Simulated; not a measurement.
# Timings for C9H8O: PBE and PBE0

C9H8O (SMILES O=CC=Cc1ccccc1) has 18 atoms, and is taken here as neutral and with spin multiplicity 1. A geometry optimisation at the PBE0-D4/def2-TZVP level (358 basis functions) needed 65 s, on 8 threads of an Intel Xeon Platinum 8259CL (Cascade Lake).

Neighbour distances at the start: C–O 1.22 Å, C–C 1.36 to 1.47 Å, C–H 1.10 to 1.14 Å. Geometry optimisation, computed with an electronic-structure code. Settings: def2-TZVP (358 functions). PBE0-D4 took 65 s on 8 threads of an Intel Xeon Platinum 8259CL (Cascade Lake). Result: energy −422.64438 hartree, dipole 4.69 D.

Neighbour distances at the start: C–O 1.21 Å, C–C 1.34 to 1.46 Å, C–H 1.08 to 1.11 Å. Geometry optimisation, computed with an electronic-structure code. Settings: def2-SVP (180 functions). PBE-D4 took 5.5 s on 8 threads of an Intel Xeon 6975P-C (Granite Rapids). Result: energy −422.16097 hartree, dipole 3.68 D.

The PBE0-D4/def2-TZVP run was launched with `dft run input.yaml --threads 8 --pin off --max-ram 22528MiB --backend cpu --events-out ev --progress --plain --runs-dir out`.

Each time is the wall time of a single run on a shared host, where other jobs can slow it. The times of the program are those of a development build of December 2026. Unless noted, its times include a search for a lower state from other starts. Results belong to these settings; their convergence is not shown here.
